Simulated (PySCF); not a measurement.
# How long does B3LYP take for B5H9S?

B5H9S has 15 atoms, and is taken here as neutral and with spin multiplicity 1. An NMR calculation at the B3LYP/pcSseg-1 level (154 basis functions) took 14 s in PySCF, on 1 thread of an Arm Neoverse V1. Every run below took under a minute.

Neighbour distances: B–S 1.85 Å, B–B 1.70 to 1.80 Å, S–H 1.35 Å, B–H 1.20 to 1.36 Å. NMR calculations, computed with PySCF 2.14.0 (with in-house routines). Settings: pcSseg-1 (154 functions); density fitting. Each one ran with 1 thread of an Arm Neoverse V1.

| Method | Mean H shielding (ppm) | HOMO–LUMO gap (eV) | Wall time | Notes |
| --- | --- | --- | --- | --- |
| B3LYP | 31.00 | 5.69 | 14 s |  |
| PBE0 | 30.81 | 6.08 | 23 s | also field gradients and fields on a grid |

No cost ratio is given, since the runs differ in settings.

Times are wall-clock times, each measured once on a shared host, where other jobs can slow it. Results belong to these settings; their convergence is not shown here.
